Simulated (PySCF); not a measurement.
# C2H6ErN4: results and run times by method

C2H6ErN4 has 13 atoms, and is taken here with a charge of +1 and with spin multiplicity 1. A run at the B3LYP level (147 basis functions) took 27 s in PySCF, on 4 threads of an AMD EPYC (Zen 3), building on an earlier run. Every run below took under a minute.

Neighbour distances include: Er–N 2.25 Å, Er–C 2.63 Å, C–N 1.34 Å, N–H 1.02 Å. Single points with forces, computed with PySCF 2.14.0. Settings: Er lcecp-1-SVP with ECP57, N def2-SVP, C def2-SVP, H def2-SVP (147 functions); density fitting; 11 f electrons in the core, outside the multiplicity; started from an earlier run. Each run used 4 threads of an AMD EPYC (Zen 3).

| Method | Energy (hartree) | HOMO–LUMO gap (eV) | Wall time |
| --- | --- | --- | --- |
| BLYP | −336.66697 | 3.59 | 18 s |
| BP86 | −336.85513 | 3.80 | 16 s |
| B3LYP | −336.80872 | 5.23 | 27 s |
| TPSSh | −336.80652 | 4.82 | 40 s |

No ratio to BLYP is drawn for B3LYP or TPSSh, because of a start from an earlier run.

The B3LYP run was launched with `OMP_NUM_THREADS=4 python run.py`.

Times are wall-clock times, each measured once on a host shared with other jobs, which makes it rough. The results hold for the settings shown, and need not be converged.
